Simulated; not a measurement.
How long does r²SCAN take for MgBHSF?

MgBHSF (SMILES [BH][S][Mg][F]) has 5 atoms, and is taken here as neutral and with spin multiplicity 2. A run at the r²SCAN-D4/def2-SVP level (69 basis functions) took 8.1 s, on 1 thread of an AMD EPYC (Zen 3). Every run below took under ten seconds.

Neighbour distances: Mg–S 2.96 Å, B–S 1.60 Å, Mg–F 1.76 Å, B–H 1.14 Å. Single points, computed with an electronic-structure code. Settings: unrestricted. Each one ran with 1 thread of an AMD EPYC (Zen 3).

Method     Basis                    Energy (hartree)  Wall time  Notes
r²SCAN-D4  def2-SVP (69 functions)  −723.20961        8.1 s      no search from other starts
HF         STO-3G (29 functions)    −713.21878        1.6 s

No ratio is drawn from the two times, since the runs differ in settings.

The r²SCAN-D4/def2-SVP run was launched with:
    dft run input.yaml --threads 1 --pin off --max-ram 2610MiB --events-out events.jsonl --progress --plain --runs-dir runs

Times are wall-clock times, each measured once on a shared host, where other jobs can slow it. The times of the program are those of a development build of December 2026. Unless noted, its times include a search for a lower state from other starts. Results belong to these settings; their convergence is not shown here.
